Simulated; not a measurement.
What BLYP and CCSD(T) cost for CH9BGeSi

CH9BGeSi (SMILES C[SiH2][BH][GeH3]) has 13 atoms, and is taken here as neutral and with spin multiplicity 1. A run at the CCSD(T)/def2-TZVPP level (278 basis functions) finished in 62 s, on 4 threads of an Intel Xeon 6975P-C (Granite Rapids). Every run below took under five minutes.

Neighbour distances include: B–Ge 2.06 Å, Si–C 1.88 Å, B–Si 2.00 Å, Ge–H 1.54 to 1.55 Å. Single points, computed with an electronic-structure code. Each run used 4 threads of an Intel Xeon 6975P-C (Granite Rapids).

Method      Basis                       Energy (hartree)  Correlation energy (hartree)  HOMO–LUMO gap (eV)  Dipole (D)  Wall time  Notes
BLYP-D4     def2-TZVPP (278 functions)  −2434.87217       –                             3.05                –           1.6 s
revPBE-D4   def2-TZVPP (278 functions)  −2434.64001       –                             3.04                –           1.4 s
B97M-V      def2-TZVPP (278 functions)  −2434.41286       –                             3.50                –           5.0 s
r²SCAN-D4   def2-TZVPP (278 functions)  −2434.77532       –                             3.50                0.56        3.0 s      also forces
HSE06-D4    def2-TZVPP (278 functions)  −2434.37454       –                             4.28                –           2.6 s
PBE0-D4     def2-TZVPP (278 functions)  −2434.38677       –                             5.06                –           2.2 s
r²SCANh-D4  def2-TZVPP (278 functions)  −2434.76511       –                             4.24                –           3.2 s
PBE-QIDH    def2-TZVPP (278 functions)  −2433.95649       –                             –                   –           4.5 s      16 frozen orbitals
MP2         def2-QZVPP (543 functions)  −2433.10389       −0.96045                      –                   –           20 s       16 frozen orbitals
RPA@PBE     def2-TZVPP (278 functions)  −2433.22540       −1.20192                      –                   –           3.7 s      16 frozen orbitals
CCSD(T)     def2-TZVPP (278 functions)  −2432.84726       −0.75788                      –                   –           62 s       16 frozen orbitals

At the same numerical settings on the same kind of machine, PBE-QIDH/def2-TZVPP took about 2.9 times as long as BLYP-D4/def2-TZVPP, RPA@PBE/def2-TZVPP about 2.4 times and CCSD(T)/def2-TZVPP about 40 times. No ratio to BLYP-D4/def2-TZVPP is drawn for r²SCAN-D4/def2-TZVPP or MP2/def2-QZVPP, since the runs differ in settings.

The CCSD(T)/def2-TZVPP run was launched with:
    dft run in.yaml --threads 4 --pin off --events-out ev --progress --plain --max-ram 10444MiB

Each time is the wall time of a single run on a host shared with other jobs, which makes it rough. The program was a development build of December 2026, and later builds may differ in speed. Unless noted, its times include a search for a lower state from other starts. Results belong to these settings; their convergence is not shown here.
